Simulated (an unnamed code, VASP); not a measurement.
# Ga16Sb3As13 at 2 levels of theory: results, times and hardware

The system is a periodic cell of composition Ga16Sb3As13. A run at the HSE06 level (64 atoms, 1×1×1 k mesh) took 78 s in the unnamed code, on one NVIDIA GB300 GPU and 8 threads of an Arm Neoverse V2.

Cell: 64 atoms, space group P1, edges of 11.507 Å, angles of 90°, 23.81 Å³ per atom. Single point with forces, populations and analysis of states, run with the unnamed code. Settings: plane waves to 420 eV with PAW; a 1×1×1 k mesh; no spin polarisation. HSE06 took 78 s on one NVIDIA GB300 GPU and 8 threads of an Arm Neoverse V2. Result: gap 1.10 eV, largest force 0.044 eV/Å.

The cell is the same as above. Single point with forces, stress and fields on a grid, computed with VASP 6.6.1. Settings: plane waves to 500 eV with PAW (As, Ga_d, Sb); a 1×1×1 shifted k mesh; no spin polarisation. PBEsol result: gap 1.36 eV, pressure 0.1 GPa, largest force 0.031 eV/Å.

The HSE06 run was launched with `dft run in.yaml --threads 8 --pin off --max-ram 118750MiB --runs-dir r --events-out ev --progress --plain --backend cuda --devices 0,`.

Times are wall-clock times, each measured once on a shared host, where other jobs can slow it. Other jobs may have used the GPU too. The times of the unnamed code are those of a development build of December 2026. Gaps are read on the k mesh, which can miss the band edges. Results belong to these settings; their convergence is not shown here.
